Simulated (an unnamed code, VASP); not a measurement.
# How long does r²SCAN take for Cs2PdP2?

The system is a crystal of composition Cs2PdP2. A relaxation of cell and atoms at the r²SCAN+rVV10 level (10 atoms, 6×6×2 k mesh) needed 2.4 h in VASP, with 1 MPI rank on an Intel Xeon.

Starting cell: 10 atoms, space group P6_3/mmc, edges of 4.085, 4.085 and 20.609 Å, angles of 90°, 90° and 120°, 29.78 Å³ per atom. Relaxation of cell and atoms, computed with VASP 6.6.1. Settings: plane waves to 550 eV with PAW (Cs_sv, P, Pd); a 6×6×2 k mesh; no spin polarisation. r²SCAN+rVV10 took 2.4 h with 1 MPI rank on an Intel Xeon. Result: relaxed volume 30.90 Å³/atom, no gap.

The time of r²SCAN+rVV10 includes a first relaxation with PBE, which took 18 min.

Starting cell: 20 atoms, space group P1, edges of 4.088, 8.142 and 20.381 Å, angles of 90°, 90° and 120.2°, 29.31 Å³ per atom. Relaxation of cell and atoms, computed with the unnamed code. Further output: fields on a grid. Settings: plane waves to 420 eV with PAW; a 6×6×2 k mesh; no spin polarisation; PBEsol. Result: relaxed volume 33.84 Å³/atom, no gap.

Each step of the r²SCAN+rVV10 run was launched with `mpirun -np 1 vasp_std > vasp.out`.

Times are wall-clock times, each measured once on a shared host, where other jobs can slow it. Results belong to these settings; their convergence is not shown here.
